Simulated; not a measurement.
# Timings for CH2BF2O: HF and r²SCAN

CH2BF2O (SMILES [BH+]OC(F)F) has 7 atoms, and is taken here with a charge of +1 and with spin multiplicity 1. A run at the r²SCAN-D4/def2-SVP level (80 basis functions) needed 4.8 s, on 1 thread of an AMD EPYC (Zen 3). Every run below took under ten seconds.

Neighbour distances include: C–F 1.31 Å, C–O 1.44 Å, B–O 1.19 Å, C–H 1.11 Å. Single points, computed with an electronic-structure code. Each run used 1 thread of an AMD EPYC (Zen 3).

| Method | Basis | Energy (hartree) | HOMO–LUMO gap (eV) | Wall time | Notes |
| --- | --- | --- | --- | --- | --- |
| r²SCAN-D4 | def2-SVP (80 functions) | −338.34079 | 7.60 | 4.8 s | no search from other starts |
| HF | STO-3G (27 functions) | −332.67321 | – | 0.76 s |  |

No cost ratio is given, since the runs differ in settings.

The r²SCAN-D4/def2-SVP run was launched with `dft run input.yaml --threads 1 --pin off --max-ram 2610MiB --events-out events.jsonl --progress --plain --runs-dir runs`.

Times are wall-clock times, each measured once on a host shared with other jobs, which makes it rough. The times of the program are those of a development build of December 2026. Unless noted, its times include a search for a lower state from other starts. The results hold for the settings shown, and need not be converged.
